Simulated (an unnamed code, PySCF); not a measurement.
# How long does CCSD(T) take for C3H8Cl3NSi?

C3H8Cl3NSi (SMILES CC(C)N[Si](Cl)(Cl)Cl) has 16 atoms, and is taken here as neutral and with spin multiplicity 1. A run at the CCSD(T)/def2-TZVPP level (404 basis functions) finished in 17 s in the unnamed code, on one NVIDIA H100 GPU and 4 threads of an AMD EPYC 7R13 (Zen 3).

Neighbour distances include: Si–Cl 2.03 to 2.04 Å, Si–N 1.67 Å, C–N 1.46 Å, C–C 1.52 Å. Single points, run with the unnamed code. Each run used one NVIDIA H100 GPU and 4 threads of an AMD EPYC 7R13 (Zen 3).

| Method | Basis | Energy (hartree) | Correlation energy (hartree) | HOMO–LUMO gap (eV) | Dipole (D) | Wall time | Notes |
| --- | --- | --- | --- | --- | --- | --- | --- |
| LDA | def2-TZVPP (404 functions) | −1837.12667 | – | 5.36 | – | 2.5 s |  |
| BLYP-D4 | def2-TZVPP (404 functions) | −1844.23184 | – | 5.41 | – | 3.0 s |  |
| B97M-V | def2-TZVPP (404 functions) | −1843.87353 | – | 6.28 | – | 3.6 s |  |
| r²SCAN-D4 | def2-TZVPP (404 functions) | −1844.09227 | – | – | 2.78 | 3.1 s | also forces |
| HSE06-D4 | def2-TZVPP (404 functions) | −1843.49727 | – | 7.07 | – | 2.7 s |  |
| LC-ωPBE | def2-TZVPP (404 functions) | −1843.73251 | – | 12.97 | – | 2.9 s |  |
| PBE0-D4 | def2-TZVPP (404 functions) | −1843.53805 | – | 7.85 | – | 2.9 s |  |
| B2PLYP | def2-TZVPP (404 functions) | −1843.63838 | – | – | – | 2.9 s | 24 frozen orbitals |
| MP2 | def2-QZVPP (748 functions) | −1842.05491 | −1.53330 | – | – | 5.0 s | 24 frozen orbitals |
| RPA@PBE | def2-TZVPP (404 functions) | −1842.69783 | −2.32115 | – | – | 2.8 s | 24 frozen orbitals |
| CCSD(T) | def2-TZVPP (404 functions) | −1842.02882 | −1.56264 | – | – | 17 s | 24 frozen orbitals |

No ratio to LDA/def2-TZVPP is drawn for the higher levels, because of different settings or a GPU on a shared host.

Another geometry was used too. Neighbour distances include: Si–Cl 2.05 to 2.06 Å, Si–N 1.69 Å, C–N 1.46 Å, C–C 1.52 to 1.53 Å. NMR calculations, computed with PySCF 2.14.0 (with in-house routines). Settings: pcSseg-1 (204 functions); density fitting. Each run used 1 thread of an Intel Xeon at 2.6 GHz.

| Method | Mean C shielding (ppm) | Mean H shielding (ppm) | HOMO–LUMO gap (eV) | Notes |
| --- | --- | --- | --- | --- |
| KT2 | 148.2 | 29.52 | 5.33 |  |
| PBE0 | 151.1 | 29.70 | 7.85 | also field gradients and fields on a grid |

The CCSD(T)/def2-TZVPP run was launched with `dft run in.yaml --threads 4 --pin off --events-out ev --progress --plain --max-ram 41984MiB --backend cuda --devices 0, --max-vram 37GiB`.

Each time is the wall time of a single run on a shared host, where other jobs can slow it. Other jobs may have used the GPU too. The times of the unnamed code are those of a development build of December 2026. Unless noted, its times include a search for a lower state from other starts. The results hold for the settings shown, and need not be converged.
